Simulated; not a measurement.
# Timings for C10HCo3O9: PBE, RPA@PBE and more

C10HCo3O9 has 23 atoms, and is taken here as neutral and with spin multiplicity 1. A run at the RPA@PBE/def2-SVP level (364 basis functions) finished in 7.5 s, on one NVIDIA H100 GPU and 2 threads of an AMD EPYC 7R13 (Zen 3), building on an earlier run.

Neighbour distances: Co–Co 2.47 Å, Co–C 1.76 to 1.95 Å, C–O 1.15 to 1.17 Å, C–H 1.10 Å. Single points, run with an electronic-structure code. Settings: no search from other starts. Hardware for each run: one NVIDIA H100 GPU and 2 threads of an AMD EPYC 7R13 (Zen 3).

| Method | Basis | Energy (hartree) | Correlation energy (hartree) | HOMO–LUMO gap (eV) | Wall time | Notes |
| --- | --- | --- | --- | --- | --- | --- |
| PBE-D4 | def2-SVP (364 functions) | −5204.28077 | – | 2.50 | 5.0 s | started from an earlier run |
| r²SCAN-D4 | def2-TZVP (730 functions) | −5207.24829 | – | 2.67 | 7.0 s | density fitting; started from an earlier run |
| HF | STO-3G (150 functions) | −5137.47185 | – | 5.22 | 7.5 s |  |
| B3LYP-D4 | def2-TZVP (730 functions) | −5207.80795 | – | 3.88 | 5.5 s | density fitting; started from an earlier run |
| PBE0-D4 | def2-SVP (364 functions) | −5203.99647 | – | 4.19 | 7.5 s | started from an earlier run |
| ωB97M-V | def2-TZVP (730 functions) | −5207.13178 | – | 8.29 | 13 s | density fitting; started from an earlier run |
| MP2 | def2-SVP (364 functions) | −5200.29958 | −5.11896 | – | 14 s | 34 frozen orbitals; started from an earlier run |
| RPA@PBE | def2-SVP (364 functions) | −5201.54245 | −6.83163 | – | 7.5 s | 34 frozen orbitals; started from an earlier run |

No ratio to PBE-D4/def2-SVP is drawn for the higher levels, because of different settings or a start from an earlier run.

The RPA@PBE/def2-SVP run was launched with `dft run in.yaml --threads 2 --pin off --events-out ev --progress --plain --max-ram 32768MiB --backend cuda --devices 0, --max-vram 18GiB`.

Each time is the wall time of a single run on a shared host, where other jobs can slow it. Other jobs may have used the GPU too. The program was a development build of December 2026, and later builds may differ in speed. The results hold for the settings shown, and need not be converged.
